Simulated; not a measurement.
What HF and r²SCAN cost for GaPH6O

GaPH6O has 9 atoms, and is taken here as neutral and with spin multiplicity 1. A run at the r²SCAN-D4/def2-SVP level (94 basis functions) needed 3.3 s, on 1 thread of an Arm Neoverse V1.

Neighbour distances: Ga–P 2.82 Å, Ga–O 2.31 Å, P–H 1.38 to 1.40 Å, O–H 0.96 to 0.98 Å. No bond of normal length joins GaPH5O and H, which come within 1.76 Å. Single points, computed with an electronic-structure code. Each one ran with 1 thread of an Arm Neoverse V1.

Method     Basis                    Energy (hartree)  Wall time  Notes
r²SCAN-D4  def2-SVP (94 functions)  −2344.48484       3.3 s      no search from other starts
HF         STO-3G (38 functions)    −2314.89276       0.97 s

No cost ratio is given, since the runs differ in settings.

The r²SCAN-D4/def2-SVP run was launched with:
    dft run input.yaml --threads 1 --pin off --max-ram 2610MiB --events-out events.jsonl --progress --plain --runs-dir runs

Each time is the wall time of a single run on a shared host, where other jobs can slow it. The times of the program are those of a development build of December 2026. Unless noted, its times include a search for a lower state from other starts. Results belong to these settings; their convergence is not shown here.
